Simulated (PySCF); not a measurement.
# What BLYP and HSE06 cost for C3H3N2

C3H3N2 (SMILES [c]1cnc[nH]1) has 8 atoms, and is taken here as neutral and with spin multiplicity 2. A run at the HSE06/def2-TZVP level (173 basis functions) needed 17 s in PySCF, on 1 thread of an Arm Neoverse V2. Every run below took under a minute.

Neighbour distances: C–N 1.31 to 1.37 Å, C–C 1.37 Å, N–H 1.01 Å, C–H 1.09 Å. Single points, run with PySCF 2.14.0 (with in-house routines). Settings: def2-TZVP (173 functions); unrestricted; density fitting. Hardware for each run: 1 thread of an Arm Neoverse V2.

| Method | Energy (hartree) | Dipole (D) | Wall time |
| --- | --- | --- | --- |
| BLYP-D3(BJ) | −225.55056 | 2.97 | 14 s |
| BP86-D3(BJ) | −225.62031 | 3.00 | 17 s |
| r²SCAN-D3(BJ) | −225.48629 | 3.16 | 37 s |
| HF | −224.23985 | 3.35 | 4.5 s |
| HSE06 | −225.36481 | 3.21 | 17 s |
| PBE0-D3(BJ) | −225.35021 | 3.21 | 12 s |
| ωB97X-D3(BJ) | −225.68142 | 3.29 | 13 s |

At the same numerical settings on the same kind of machine, PBE0-D3(BJ) took about 0.84 times as long as BLYP-D3(BJ). A ratio under one can come from fewer iterations or a quieter host. No ratio to BLYP-D3(BJ) is drawn for r²SCAN-D3(BJ), since the runs differ in settings. ⟨S²⟩ of the unrestricted determinant reaches 0.95, against 0.75 for a pure spin state.

Each time is the wall time of a single run on a shared host, where other jobs can slow it. Results belong to these settings; their convergence is not shown here.
